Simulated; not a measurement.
# Timings for CH4AlBrSi: r²SCAN and PBE0

CH4AlBrSi (SMILES [SiH2]=[CH][AlH][Br]) has 8 atoms, and is taken here as neutral and with spin multiplicity 3, which need not be its ground state. A run at the PBE0/def2-TZVPD level (216 basis functions) finished in 14 s, on 2 threads of an Arm Neoverse V2.

Neighbour distances include: Al–Br 2.27 Å, Si–C 1.71 Å, Al–C 1.90 Å, Si–H 1.49 Å. Single point, run with an electronic-structure code. Settings: def2-TZVPD (216 functions); unrestricted. PBE0 took 14 s on 2 threads of an Arm Neoverse V2. Result: energy −3145.95664 hartree.

Another geometry was used too. Neighbour distances include: Al–Br 2.27 Å, Si–C 1.77 Å, Al–C 1.93 Å, Si–H 1.46 Å. Single point, run with an electronic-structure code. Settings: def2-SVP (102 functions); unrestricted; no search from other starts. r²SCAN-D4 took 4.5 s on 2 threads of an Arm Neoverse V2. Result: energy −3145.92836 hartree.

The PBE0/def2-TZVPD run was launched with `dft run input.yaml --threads 2 --pin off --max-ram 4350MiB --events-out events.jsonl --progress --plain --runs-dir runs`.

Each time is the wall time of a single run on a shared host, where other jobs can slow it. The times of the program are those of a development build of December 2026. Unless noted, its times include a search for a lower state from other starts. Results belong to these settings; their convergence is not shown here.
